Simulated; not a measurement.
# Timings for Si2NH5Br: r²SCAN, CCSD(T) and more

Si2NH5Br (SMILES [SiH2]=[NH+][SiH2]Br) has 9 atoms, and is taken here with a charge of +1 and with spin multiplicity 1. A run at the CCSD(T)/def2-SVP level (107 basis functions) took 4.8 s, on 2 threads of an Intel Xeon 6975P-C (Granite Rapids).

Neighbour distances: Si–Br 2.19 Å, Si–N 1.65 to 1.82 Å, Si–H 1.47 to 1.48 Å, N–H 1.03 Å. Single points, run with an electronic-structure code. Each one ran with 2 threads of an Intel Xeon 6975P-C (Granite Rapids).

| Method | Basis | Energy (hartree) | Correlation energy (hartree) | HOMO–LUMO gap (eV) | Wall time | Notes |
| --- | --- | --- | --- | --- | --- | --- |
| PBE0 | def2-TZVPD (225 functions) | −3210.13026 | – | 4.95 | 5.4 s | also forces |
| MP2 | def2-TZVPP (233 functions) | −3208.22466 | −0.70419 | – | 3.9 s | 20 frozen orbitals |
| CCSD(T) | def2-SVP (107 functions) | −3207.55926 | −0.63295 | – | 4.8 s | 20 frozen orbitals |

No ratio to PBE0/def2-TZVPD is drawn for MP2/def2-TZVPP or CCSD(T)/def2-SVP, since the runs differ in settings.

Another geometry was used too. Neighbour distances: Si–Br 2.19 Å, Si–N 1.68 to 1.83 Å, Si–H 1.45 Å, N–H 1.02 Å. Single point, computed with an electronic-structure code. Settings: def2-SVP (107 functions); no search from other starts. r²SCAN-D4 took 1.0 s on 2 threads of an Intel Xeon 6975P-C (Granite Rapids). Result: energy −3210.05981 hartree, HOMO–LUMO gap 3.22 eV.

The CCSD(T)/def2-SVP run was launched with `dft run input.yaml --threads 2 --pin off --max-ram 4350MiB --events-out events.jsonl --progress --plain --runs-dir runs`.

Each time is the wall time of a single run on a host shared with other jobs, which makes it rough. The program was a development build of December 2026, and later builds may differ in speed. Unless noted, its times include a search for a lower state from other starts. The results hold for the settings shown, and need not be converged.
